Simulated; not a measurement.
# The cost of calculations on GaAlSnH3

GaAlSnH3 has 6 atoms, and is taken here as neutral and with spin multiplicity 2. A run at the CCSD(T)/def2-SVP level (91 basis functions) took 13 s, on 2 threads of an Intel Xeon 6975P-C (Granite Rapids). Every run below took under a minute.

Neighbour distances include: Ga–Sn 2.95 Å, Al–Sn 2.70 Å, Ga–Al 2.85 Å, Sn–H 2.03 Å. Single points, run with an electronic-structure code. Settings: unrestricted; core potential. Hardware for each run: 2 threads of an Intel Xeon 6975P-C (Granite Rapids).
- PBE0 (def2-TZVPD, 180 functions; also forces): 12 s; energy −2383.02127 hartree, dipole 1.42 D
- MP2 (def2-TZVPP, 182 functions; 18 frozen orbitals): 16 s; energy −2380.86028 hartree, correlation energy −0.60515 hartree
- CCSD(T) (def2-SVP, 91 functions; 18 frozen orbitals): 13 s; energy −2380.32147 hartree, correlation energy −0.40960 hartree

No ratio to PBE0/def2-TZVPD is drawn for MP2/def2-TZVPP or CCSD(T)/def2-SVP, since the runs differ in settings.

The CCSD(T)/def2-SVP run was launched with `dft run input.yaml --threads 2 --pin off --max-ram 4350MiB --events-out events.jsonl --progress --plain --runs-dir runs`.

Times are wall-clock times, each measured once on a shared host, where other jobs can slow it. The times of the program are those of a development build of December 2026. Unless noted, its times include a search for a lower state from other starts. The results hold for the settings shown, and need not be converged.
